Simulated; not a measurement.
# Timings for CH5NSi: PBE, CCSD(T) and more

CH5NSi has 8 atoms, and is taken here as neutral and with spin multiplicity 1. A run at the CCSD(T)/def2-TZVPP level (174 basis functions) took 29 s, on 4 threads of an AMD EPYC.

Neighbour distances: Si–N 1.58 Å, C–N 1.42 Å, Si–H 1.48 to 1.49 Å, C–H 1.10 Å. The geometry need not be a minimum. Single points, computed with an electronic-structure code. Hardware for each run: 4 threads of an AMD EPYC.

| Method | Basis | Energy (hartree) | Correlation energy (hartree) | HOMO–LUMO gap (eV) | Wall time | Notes |
| --- | --- | --- | --- | --- | --- | --- |
| BLYP-D4 | def2-TZVPP (174 functions) | −385.32729 | – | – | 2.2 s |  |
| PBE-D4 | def2-TZVPP (174 functions) | −385.08456 | – | – | 2.1 s |  |
| B97M-V | def2-TZVPP (174 functions) | −385.26894 | – | – | 7.5 s |  |
| r²SCAN-D4 | def2-TZVPP (174 functions) | −385.26931 | – | – | 3.9 s |  |
| B3LYP-D4 | def2-TZVPP (174 functions) | −385.38969 | – | – | 2.9 s |  |
| PBE0-D4 | def2-TZVPP (174 functions) | −385.11651 | – | 5.23 | 2.9 s |  |
| ωB97M-V | def2-TZVPP (174 functions) | −385.28136 | – | – | 7.0 s |  |
| PBE-QIDH | def2-TZVPP (174 functions) | −385.01211 | – | – | 6.5 s | 7 frozen orbitals |
| MP2 | def2-QZVPP (334 functions) | −384.70516 | −0.54153 | – | 19 s | 7 frozen orbitals |
| RPA@PBE | def2-TZVPP (174 functions) | −384.97363 | −0.86329 | – | 8.5 s | 7 frozen orbitals |
| CCSD(T) | def2-TZVPP (174 functions) | −384.70964 | −0.56001 | – | 29 s | 7 frozen orbitals |

At the same numerical settings on the same kind of machine, PBE-QIDH/def2-TZVPP took about 3.1 times as long as PBE-D4/def2-TZVPP, RPA@PBE/def2-TZVPP about 4.0 times and CCSD(T)/def2-TZVPP about 13 times. No ratio to PBE-D4/def2-TZVPP is drawn for MP2/def2-QZVPP, since the runs differ in settings.

The CCSD(T)/def2-TZVPP run was launched with `dft run in.yaml --threads 4 --pin off --events-out ev --progress --plain --max-ram 9574MiB`.

Times are wall-clock times, each measured once on a shared host, where other jobs can slow it. The times of the program are those of a development build of December 2026. Unless noted, its times include a search for a lower state from other starts. Results belong to these settings; their convergence is not shown here.
